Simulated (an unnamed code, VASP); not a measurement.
# PbSnP2: results and run times by method

The system is a crystal of composition PbSnP2. A relaxation of cell and atoms at the r²SCAN+rVV10 level (8 atoms, 6×6×4 k mesh) finished in 2.3 min in the unnamed code, on 4 threads of an Arm Neoverse V2.

Starting cell: 8 atoms, space group Cmcm, edges of 8.819, 8.819 and 5.507 Å, angles of 90°, 90° and 154°, 23.47 Å³ per atom. Relaxation of cell and atoms, computed with the unnamed code. Settings: plane waves to 500 eV with PAW; a 6×6×4 k mesh; no spin polarisation. r²SCAN+rVV10 took 2.3 min on 4 threads of an Arm Neoverse V2. Result: relaxed volume 24.14 Å³/atom, no gap.

The cell is the same as at the start above. Single point with forces and stress, run with VASP 6.6.1. Settings: plane waves to 500 eV with PAW (P, Pb_d, Sn_d); a 4×4×4 k mesh; no spin polarisation; PBEsol. Result: no gap, pressure 0.0 GPa.

The r²SCAN+rVV10 run was launched with `dft run input.yaml --threads 4 --pin off --max-ram 4608MiB --backend cpu --events-out ev --progress --plain --runs-dir out`.

Times are wall-clock times, each measured once on a host shared with other jobs, which makes it rough. The unnamed code was a development build of December 2026, and later builds may differ in speed. Results belong to these settings; their convergence is not shown here.
